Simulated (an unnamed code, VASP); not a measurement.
# How long does r²SCAN take for PdSb?

The system is a crystal of composition PdSb. A run at the r²SCAN level (8 atoms, 5×5×5 k mesh) took 3.3 min in VASP, with 1 MPI rank on an Intel Xeon.

Starting cell: 8 atoms, space group P2_13, edges of 5.550 Å, angles of 90°, 21.37 Å³ per atom. Relaxation of cell and atoms, computed with the unnamed code. Settings: plane waves to 420 eV with PAW; a 3×3×3 k mesh; no spin polarisation; PBE. Result: relaxed volume 20.22 Å³/atom, no gap.

Another cell: 8 atoms, space group P2_13, edges of 5.333 Å, angles of 90°, 18.96 Å³ per atom. Single point with forces and stress, run with VASP 6.6.1. Settings: plane waves to 550 eV with PAW (Pd, Sb); a 5×5×5 k mesh; no spin polarisation. r²SCAN took 3.3 min with 1 MPI rank on an Intel Xeon. Result: no gap, pressure 6.1 GPa, largest force 0.624 eV/Å.

The forces show that the atoms are well away from equilibrium. The time of r²SCAN includes a first step with PBE, which took 57 s.

Each step of the r²SCAN run was launched with `mpirun -np 1 vasp_std > vasp.out`.

Each time is the wall time of a single run on a shared host, where other jobs can slow it. The unnamed code was a development build of December 2026. The results hold for the settings shown, and need not be converged.
